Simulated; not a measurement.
# How long does HSE06 take for Ga47O72?

The system is a supercell of composition Ga47O72 with a charge of −3 per cell. A run at the HSE06 level (119 atoms, 1×1×1 shifted k mesh) needed 83 s, on one NVIDIA GB300 GPU and 8 threads of an Arm Neoverse V2.

Cell: 119 atoms, edges of 12.277, 9.142 and 11.621 Å, angles of 90°, 103.7° and 90°, 10.65 Å³ per atom. Single points with forces, populations and analysis of states, computed with an electronic-structure code. Settings: a 1×1×1 shifted k mesh; no spin polarisation; symmetry off.

| Method | Basis | Gap (eV) | Largest force (eV/Å) | Wall time | Hardware |
| --- | --- | --- | --- | --- | --- |
| LDA | PAW, 420 eV | 2.12 | 0.378 | 9.3 s | 1 × NVIDIA H100 + 4 threads, AMD EPYC 7R13 (Zen 3) |
| PBE | PAW, 420 eV | 2.21 | 0.290 | 8.3 s | 1 × NVIDIA H100 + 4 threads, AMD EPYC 7R13 (Zen 3) |
| r²SCAN | PAW, 500 eV | 2.73 | 0.256 | 14 s | 1 × NVIDIA H100 + 4 threads, AMD EPYC 7R13 (Zen 3) |
| HSE06 | PAW, 420 eV | 3.85 | 0.397 | 83 s | 1 × NVIDIA GB300 + 8 threads, Arm Neoverse V2 |
| PBE0 | PAW, 420 eV | 4.59 | 0.401 | 1.8 min | 1 × NVIDIA H100 + 4 threads, AMD EPYC 7R13 (Zen 3) |

No ratio to PBE is drawn for r²SCAN, HSE06 or PBE0, because of different hardware or settings or a GPU on a shared host. From PBE to HSE06 the gap goes from 2.21 to 3.85 eV.

The HSE06 run was launched with `dft run in.yaml --threads 8 --pin off --max-ram 118750MiB --runs-dir r --events-out ev --progress --plain --backend cuda --devices 0,`.

Each time is the wall time of a single run on a host shared with other jobs, which makes it rough. Other jobs may have used the GPU too. The program was a development build of December 2026, and later builds may differ in speed. Gaps lie between the cell's highest filled and lowest empty level on the k mesh. Results belong to these settings; their convergence is not shown here.
